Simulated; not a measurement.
# Mo18TeS35 at 4 levels of theory: results, times and hardware

The system is a supercell of composition Mo18TeS35. A run at the HSE06 level (54 atoms, 1×1×1 shifted k mesh) needed 53 s, on one NVIDIA H100 GPU and 2 threads of an AMD EPYC 7R13 (Zen 3), building on an earlier run.

Cell: 54 atoms, edges of 9.367, 9.367 and 12.083 Å, angles of 90°, 90° and 120°, 17.00 Å³ per atom. Single points with forces, run with an electronic-structure code. Settings: a 1×1×1 shifted k mesh; no spin polarisation. Each run used one NVIDIA H100 GPU and 2 threads of an AMD EPYC 7R13 (Zen 3).
- LDA (plane waves to 420 eV with PAW (an earlier set)): 2.8 s; gap 1.51 eV, largest force 0.399 eV/Å
- PBE (plane waves to 550 eV with PAW (an earlier set)): 2.7 s; gap 1.57 eV, largest force 0.015 eV/Å
- r²SCAN (plane waves to 500 eV with PAW (an earlier set)): 3.9 s; gap 1.70 eV, largest force 0.349 eV/Å
- HSE06 (plane waves to 420 eV with PAW (an earlier set); started from an earlier run; also populations and analysis of states): 53 s; largest force 0.701 eV/Å

No ratio to PBE is drawn for r²SCAN or HSE06, since the runs differ in settings. At one k point in this cell, the results of HSE06 may be off.

Each time is the wall time of a single run on a shared host, where other jobs can slow it. Other jobs may have used the GPU too. The times of the program are those of a development build of December 2026. Gaps lie between the cell's highest filled and lowest empty level on the k mesh. The 1×1×1 mesh is coarse, and a denser one would cost more. Results belong to these settings; their convergence is not shown here.
